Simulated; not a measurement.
# Timings for CH2F2OS: r²SCAN, MP2 and more

CH2F2OS (SMILES FC(F)OS) has 7 atoms, and is taken here as neutral and with spin multiplicity 1. A run at the MP2/def2-TZVPP level (194 basis functions) needed 6.3 s, on 1 thread of an AMD EPYC (Zen 3). Every run below took under a minute.

Neighbour distances include: S–O 1.70 Å, C–F 1.34 to 1.36 Å, C–O 1.39 Å, S–H 1.36 Å. Single points, computed with an electronic-structure code. Each run used 1 thread of an AMD EPYC (Zen 3).
- PBE0 (def2-TZVPD, 221 functions; also forces): 12 s; energy −712.08544 hartree, HOMO–LUMO gap 6.29 eV, dipole 1.90 D
- MP2 (def2-TZVPP, 194 functions; 9 frozen orbitals): 6.3 s; energy −711.49338 hartree, correlation energy −1.06900 hartree
- CCSD(T) (def2-SVP, 84 functions; 9 frozen orbitals): 8.4 s; energy −710.75430 hartree, correlation energy −0.86325 hartree

No ratio to PBE0/def2-TZVPD is drawn for MP2/def2-TZVPP or CCSD(T)/def2-SVP, since the runs differ in settings.

Another geometry was used too. Neighbour distances include: S–O 1.67 Å, C–F 1.34 to 1.36 Å, C–O 1.35 Å, S–H 1.35 Å. Single point, run with an electronic-structure code. Settings: def2-SVP (84 functions); no search from other starts. r²SCAN-D4 took 4.5 s on 1 thread of an AMD EPYC (Zen 3). Result: energy −711.83946 hartree.

The MP2/def2-TZVPP run was launched with `dft run input.yaml --threads 1 --pin off --max-ram 2610MiB --events-out events.jsonl --progress --plain --runs-dir runs`.

Times are wall-clock times, each measured once on a shared host, where other jobs can slow it. The times of the program are those of a development build of December 2026. Unless noted, its times include a search for a lower state from other starts. The results hold for the settings shown, and need not be converged.
